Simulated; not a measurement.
Timings for WAl4: PBE, CCSD(T) and more

WAl4 has 5 atoms, and is taken here as neutral and with spin multiplicity 1. A run at the CCSD(T)/def2-TZVPP level (224 basis functions) finished in 2.0 min, on 4 threads of an Arm Neoverse V2, building on an earlier run. Every run below took under five minutes.

Neighbour distances: W–Al 2.49 to 2.50 Å, Al–Al 2.66 Å. Single points, computed with an electronic-structure code. Settings: no search from other starts; core potential; started from an earlier run. Hardware for each run: 4 threads of an Arm Neoverse V2.

Method     Basis                       Energy (hartree)  Correlation energy (hartree)  HOMO–LUMO gap (eV)  Dipole (D)  Wall time  Notes
BLYP-D4    def2-TZVP (188 functions)   −1036.80732       –                             0.39                –           2.8 s
PBE-D4     def2-TZVP (188 functions)   −1036.31573       –                             0.39                –           2.9 s
r²SCAN-D4  def2-TZVP (188 functions)   −1036.70252       –                             0.59                1.34        7.5 s      also forces
PBE0-D4    def2-TZVP (188 functions)   −1036.31394       –                             1.86                –           3.7 s
B2PLYP     def2-TZVP (188 functions)   −1036.19140       –                             –                   –           8.0 s      20 frozen orbitals
MP2        def2-TZVP (188 functions)   −1034.71129       −0.81194                      –                   –           8.5 s      20 frozen orbitals
RPA@PBE    def2-TZVP (188 functions)   −1034.94062       −1.11228                      –                   –           10 s       20 frozen orbitals
CCSD(T)    def2-TZVPP (224 functions)  −1034.77960       −0.87919                      –                   –           2.0 min    20 frozen orbitals

No ratio to PBE-D4/def2-TZVP is drawn for the higher levels, because of different settings or a start from an earlier run. The T1 diagnostic reaches 0.062, so coupled cluster is less dependable here than usual.

The CCSD(T)/def2-TZVPP run was launched with:
    dft run in.yaml --threads 4 --pin off --events-out ev --progress --plain --max-ram 4787MiB

Times are wall-clock times, each measured once on a shared host, where other jobs can slow it. The times of the program are those of a development build of December 2026. Results belong to these settings; their convergence is not shown here.
